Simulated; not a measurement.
Timings for Si2H5O2Cl: LDA, CCSD(T) and more

Si2H5O2Cl (SMILES O[Si](O)([SiH3])Cl) has 10 atoms, and is taken here as neutral and with spin multiplicity 1. A run at the CCSD(T)/def2-TZVPP level (258 basis functions) needed 81 s, on 4 threads of an Intel Xeon Platinum 8581C (Emerald Rapids). Every run below took under five minutes.

Neighbour distances include: Si–Cl 2.07 Å, Si–Si 2.33 Å, Si–O 1.63 to 1.64 Å, Si–H 1.49 Å. Single points, computed with an electronic-structure code. Each one ran with 4 threads of an Intel Xeon Platinum 8581C (Emerald Rapids).

Method     Basis                       Energy (hartree)  Correlation energy (hartree)  HOMO–LUMO gap (eV)  Dipole (D)  Wall time  Notes
LDA        def2-TZVPP (258 functions)  −1187.99742       –                             6.18                –           1.1 s
BLYP-D4    def2-TZVPP (258 functions)  −1192.88147       –                             6.29                –           1.8 s
B97M-V     def2-TZVPP (258 functions)  −1192.59009       –                             6.75                –           5.0 s
r²SCAN-D4  def2-TZVPP (258 functions)  −1192.75034       –                             6.87                1.27        3.3 s      also forces
HSE06-D4   def2-TZVPP (258 functions)  −1192.32516       –                             7.59                –           2.7 s
PBE0-D4    def2-TZVPP (258 functions)  −1192.35334       –                             8.37                –           2.5 s
ωB97X-V    def2-TZVPP (258 functions)  −1192.69212       –                             12.72               –           5.5 s
B2PLYP     def2-TZVPP (258 functions)  −1192.43548       –                             –                   –           4.0 s      17 frozen orbitals
MP2        def2-QZVPP (474 functions)  −1191.30186       −0.99022                      –                   –           16 s       17 frozen orbitals
RPA@PBE    def2-TZVPP (258 functions)  −1191.69675       −1.49326                      –                   –           3.6 s      17 frozen orbitals
CCSD(T)    def2-TZVPP (258 functions)  −1191.26766       −0.99453                      –                   –           81 s       17 frozen orbitals

At the same numerical settings on the same kind of machine, B2PLYP/def2-TZVPP took about 3.4 times as long as LDA/def2-TZVPP, RPA@PBE/def2-TZVPP about 3.1 times and CCSD(T)/def2-TZVPP about 70 times. No ratio to LDA/def2-TZVPP is drawn for r²SCAN-D4/def2-TZVPP or MP2/def2-QZVPP, since the runs differ in settings.

The CCSD(T)/def2-TZVPP run was launched with:
    dft run in.yaml --threads 4 --pin off --events-out ev --progress --plain --max-ram 10444MiB

Each time is the wall time of a single run on a host shared with other jobs, which makes it rough. The times of the program are those of a development build of December 2026. Unless noted, its times include a search for a lower state from other starts. Results belong to these settings; their convergence is not shown here.
